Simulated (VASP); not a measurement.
# What PBE and r²SCAN cost for Sn2P2SO12

The system is a periodic cell of composition Sn2P2SO12. A run at the r²SCAN level (34 atoms, 3×3×3 k mesh) needed 12 min in VASP, on one NVIDIA H100 GPU and 1 MPI rank on an AMD EPYC 7R13 (Zen 3).

Cell: 34 atoms, space group Cc, edges of 8.766, 8.766 and 9.071 Å, angles of 118.7°, 118.7° and 59.8°, 14.75 Å³ per atom. Single points with forces, stress and field gradients, run with VASP 6.6.1. Settings: plane waves to 520 eV with PAW (O, P, S, Sn_d); a 3×3×3 k mesh; no spin polarisation.

| Method | Gap (eV) | Pressure (GPa) | Largest force (eV/Å) | Wall time | Hardware |
| --- | --- | --- | --- | --- | --- |
| PBE | 2.61 | 0.6 | 0.435 | 3.1 min | 1 × NVIDIA H100 + 4 MPI ranks, AMD EPYC 7R13 (Zen 3) |
| r²SCAN | 3.34 | −4.9 | 0.611 | 12 min | 1 × NVIDIA H100 + 1 MPI rank, AMD EPYC 7R13 (Zen 3) |

No cost ratio is given, since the runs differ in hardware and settings. From PBE to r²SCAN the gap goes from 2.61 to 3.34 eV. The time of r²SCAN includes a first step with PBE, which took 4.6 min. A busy host probably lengthened the run of PBE.

Each step of the r²SCAN run was launched with `mpirun -np 1 vasp_std > vasp.out`.

Each time is the wall time of a single run on a host shared with other jobs, which makes it rough. Other jobs may have used the GPU too. Gaps are read on the k mesh, which can miss the band edges. The results hold for the settings shown, and need not be converged.
